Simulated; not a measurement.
# The cost of calculations on K4BrCl3

The system is a crystal of composition K4BrCl3. A run at the HSE06 level (8 atoms, 4×4×4 k mesh) needed 6.7 min, on 4 threads of an Intel Xeon at 2.7 GHz. Every run below took under ten minutes.

Starting cell: 8 atoms, space group C2/m, edges of 4.497, 7.789 and 7.789 Å, angles of 99.6°, 90° and 106.8°, 32.16 Å³ per atom. Relaxations of cell and atoms, computed with an electronic-structure code. Settings: a 6×6×4 k mesh; no spin polarisation. Hardware for each run: 4 threads of an Intel Xeon at 2.7 GHz.

| Method | Basis | Relaxed volume (Å³/atom) | Gap (eV) | Wall time |
| --- | --- | --- | --- | --- |
| PBEsol | PAW, 420 eV | 31.56 | 4.68 | 50 s |
| r²SCAN | PAW, 500 eV | 32.35 | 5.37 | 1.9 min |

No ratio is drawn from the two times, since the runs differ in settings.

Another cell: 8 atoms, space group C2/m, edges of 4.469, 7.736 and 7.746 Å, angles of 99.6°, 90° and 106.8°, 31.56 Å³ per atom. Single points with forces, stress and bands on a path, computed with an electronic-structure code. Settings: plane waves to 420 eV with PAW; no spin polarisation. Hardware for each run: 4 threads of an Intel Xeon at 2.7 GHz.

| Method | k mesh | Gap (eV) | Pressure (GPa) | Wall time |
| --- | --- | --- | --- | --- |
| PBEsol | 6×6×4 | 4.68 | 0.0 | 14 s |
| HSE06 | 4×4×4 | 6.04 | 0.9 | 6.7 min |

No cost ratio is given, since the runs differ in settings.

The HSE06 run was launched with `dft run input.yaml --threads 4 --pin off --max-ram 10240MiB --backend cpu --events-out ev --progress --plain --runs-dir out`.

Times are wall-clock times, each measured once on a host shared with other jobs, which makes it rough. The program was a development build of December 2026, and later builds may differ in speed. Gaps are read on the k mesh, which can miss the band edges. Results belong to these settings; their convergence is not shown here.
